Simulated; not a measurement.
What B97 and ωB97 cost for C3H10Ge

C3H10Ge (SMILES CC[CH2][GeH3]) has 14 atoms, and is taken here as neutral and with spin multiplicity 3, which need not be its ground state. A run at the ωB97/ANO-RCC-VTZP level (273 basis functions) finished in 20 s, on 4 threads of an Intel Xeon at 2.8 GHz. Every run below took under a minute.

Neighbour distances: Ge–C 1.96 Å, C–C 1.52 Å, Ge–H 1.54 Å, C–H 1.09 to 1.10 Å. Single point, computed with an electronic-structure code. Settings: def2-SVP (124 functions); restricted open-shell. B97 took 14 s on 4 threads of an Intel Xeon at 2.8 GHz. Result: energy −2196.55997 hartree.

Another geometry was used too. Neighbour distances: Ge–C 2.35 Å, C–C 1.30 to 1.71 Å, Ge–H 1.29 to 1.58 Å, C–H 0.85 to 1.32 Å. The geometry need not be a minimum. Single point, computed with an electronic-structure code. Settings: ANO-RCC-VTZP (273 functions); unrestricted. ωB97 took 20 s on 4 threads of an Intel Xeon at 2.8 GHz. Result: energy −2218.91972 hartree.

The ωB97/ANO-RCC-VTZP run was launched with:
    dft run in.yaml --threads 4 --pin off --events-out ev --progress --plain --max-ram 10444MiB

Each time is the wall time of a single run on a host shared with other jobs, which makes it rough. The times of the program are those of a development build of December 2026. Unless noted, its times include a search for a lower state from other starts. The results hold for the settings shown, and need not be converged.
